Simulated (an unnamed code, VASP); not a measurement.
# The cost of calculations on Ca2Zn16Ge14P32

The system is a supercell of composition Ca2Zn16Ge14P32. A run at the HSE06 level (64 atoms, 1×1×1 shifted k mesh) finished in 37 s in the unnamed code, on one NVIDIA GB300 GPU and 8 threads of an Arm Neoverse V2.

Cell: 64 atoms, edges of 10.848, 10.848 and 10.709 Å, angles of 90°, 19.69 Å³ per atom. Single points with forces, populations and analysis of states, run with the unnamed code. Settings: a 1×1×1 shifted k mesh; no spin polarisation; symmetry off. Hardware for each run: one NVIDIA GB300 GPU and 8 threads of an Arm Neoverse V2.

| Method | Basis | Gap (eV) | Largest force (eV/Å) | Wall time |
| --- | --- | --- | --- | --- |
| r²SCAN | PAW, 500 eV | 1.31 | 0.215 | 6.3 s |
| HSE06 | PAW, 420 eV | 1.79 | 0.434 | 37 s |

No ratio is drawn from the two times, since the runs differ in settings.

Cell: 64 atoms, edges of 10.848, 10.848 and 10.709 Å, angles of 90°, 19.69 Å³ per atom. Its atoms' positions may differ from those above. Single point with forces, stress and fields on a grid, computed with VASP 6.6.1. Settings: plane waves to 410 eV with PAW (Ca_sv, Ge_d, P, Zn); a 1×1×1 shifted k mesh; no spin polarisation; symmetry off. PBEsol result: gap 0.20 eV, pressure 0.5 GPa, largest force 0.241 eV/Å.

The HSE06 run was launched with `dft run in.yaml --threads 8 --pin off --max-ram 118750MiB --runs-dir r --events-out ev --progress --plain --backend cuda --devices 0,`.

Each time is the wall time of a single run on a shared host, where other jobs can slow it. Other jobs may have used the GPU too. The unnamed code was a development build of December 2026, and later builds may differ in speed. Gaps lie between the cell's highest filled and lowest empty level on the k mesh. Results belong to these settings; their convergence is not shown here.
